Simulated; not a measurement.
# Timings for GaAlBSiH4Cl: HF and r²SCAN

GaAlBSiH4Cl has 9 atoms, and is taken here as neutral and with spin multiplicity 1. A run at the r²SCAN-D4/def2-SVP level (120 basis functions) needed 2.7 s, on 2 threads of an Intel Xeon Platinum 8375C (Ice Lake).

Neighbour distances include: Ga–Cl 2.37 Å, Ga–B 2.08 Å, Al–Cl 2.16 Å, Al–Si 2.47 Å. Single points, run with an electronic-structure code. Each run used 2 threads of an Intel Xeon Platinum 8375C (Ice Lake).

| Method | Basis | Energy (hartree) | HOMO–LUMO gap (eV) | Wall time | Notes |
| --- | --- | --- | --- | --- | --- |
| r²SCAN-D4 | def2-SVP (120 functions) | −2943.52671 | 1.49 | 2.7 s | no search from other starts |
| HF | STO-3G (54 functions) | −2906.72636 | – | 0.67 s |  |

No ratio is drawn from the two times, since the runs differ in settings.

The r²SCAN-D4/def2-SVP run was launched with `dft run input.yaml --threads 2 --pin off --max-ram 4350MiB --events-out events.jsonl --progress --plain --runs-dir runs`.

Each time is the wall time of a single run on a shared host, where other jobs can slow it. The program was a development build of December 2026, and later builds may differ in speed. Unless noted, its times include a search for a lower state from other starts. Results belong to these settings; their convergence is not shown here.
